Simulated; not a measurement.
# Timings for C4H12NbS4: PBE, MP2 and more

C4H12NbS4 has 21 atoms, and is taken here as neutral and with spin multiplicity 2. A run at the MP2/def2-SVP level (219 basis functions) finished in 13 s, on 4 threads of an Arm Neoverse V2, building on an earlier run. Every run below took under a minute.

Neighbour distances: Nb–S 2.34 Å, C–S 1.85 Å, C–H 1.11 Å. Single points, run with an electronic-structure code. Settings: unrestricted; no search from other starts. Each run used 4 threads of an Arm Neoverse V2.
- PBE-D4 (def2-SVP, 219 functions; core potential; started from an earlier run): 9.0 s; energy −1808.06230 hartree
- r²SCAN-D4 (def2-TZVP, 384 functions; core potential; started from an earlier run): 40 s; energy −1809.50016 hartree
- HF (STO-3G, 95 functions): 2.7 s; energy −5445.55973 hartree
- PBE0-D4 (def2-SVP, 219 functions; core potential; started from an earlier run): 12 s; energy −1808.18008 hartree
- MP2 (def2-SVP, 219 functions; 24 frozen orbitals; core potential; started from an earlier run): 13 s; energy −1805.87463 hartree, correlation energy −1.42130 hartree

No ratio to PBE-D4/def2-SVP is drawn for r²SCAN-D4/def2-TZVP, PBE0-D4/def2-SVP or MP2/def2-SVP, because of different settings or a start from an earlier run.

The MP2/def2-SVP run was launched with `dft run in.yaml --threads 4 --pin off --events-out ev --progress --plain --max-ram 6963MiB`.

Each time is the wall time of a single run on a shared host, where other jobs can slow it. The times of the program are those of a development build of December 2026. Results belong to these settings; their convergence is not shown here.
